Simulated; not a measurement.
# What PBE and CCSD(T) cost for CuO2

CuO2 has 3 atoms, and is taken here as neutral and with spin multiplicity 2. A run at the CCSD(T)/def2-TZVPP level (126 basis functions) took 21 s, on 2 threads of an Arm Neoverse V2, building on an earlier run. Every run below took under a minute.

Neighbour distances: Cu–O 1.87 Å, O–O 1.27 Å. Single points, run with an electronic-structure code. Settings: unrestricted; no search from other starts; started from an earlier run. Hardware for each run: 2 threads of an Arm Neoverse V2.

| Method | Basis | Energy (hartree) | Correlation energy (hartree) | Dipole (D) | Wall time | Notes |
| --- | --- | --- | --- | --- | --- | --- |
| PBE-D4 | def2-TZVP (107 functions) | −1790.52546 | – | – | 1.7 s |  |
| revPBE-D4 | def2-TZVP (107 functions) | −1790.77880 | – | – | 1.7 s |  |
| r²SCAN-D4 | def2-TZVP (107 functions) | −1790.81973 | – | 2.71 | 4.3 s | also forces |
| HF | 6-31G (45 functions) | −1788.19679 | – | – | 0.40 s |  |
| B3LYP-D4 | def2-TZVP (107 functions) | −1790.95155 | – | – | 2.5 s |  |
| HSE06-D4 | def2-TZVP (107 functions) | −1790.48674 | – | – | 2.4 s |  |
| ωB97M-V | def2-TZVP (107 functions) | −1790.76212 | – | – | 20 s |  |
| B2PLYP | def2-TZVP (107 functions) | −1790.49903 | – | – | 3.8 s | 11 frozen orbitals |
| MP2 | def2-TZVP (107 functions) | −1789.44496 | −0.85823 | – | 1.5 s | 11 frozen orbitals |
| RPA@PBE | def2-TZVP (107 functions) | −1789.71871 | −1.24552 | – | 2.5 s | 11 frozen orbitals |
| CCSD(T) | def2-TZVPP (126 functions) | −1789.50603 | −0.91759 | – | 21 s | 11 frozen orbitals |

No ratio to PBE-D4/def2-TZVP is drawn for the higher levels, because of different settings or a start from an earlier run. ⟨S²⟩ of the unrestricted determinant reaches 1.74, against 0.75 for a pure spin state. The T1 diagnostic reaches 0.054, so coupled cluster is less dependable here than usual.

The CCSD(T)/def2-TZVPP run was launched with `dft run in.yaml --threads 2 --pin off --events-out ev --progress --plain --max-ram 4352MiB`.

Times are wall-clock times, each measured once on a host shared with other jobs, which makes it rough. The times of the program are those of a development build of December 2026. Results belong to these settings; their convergence is not shown here.
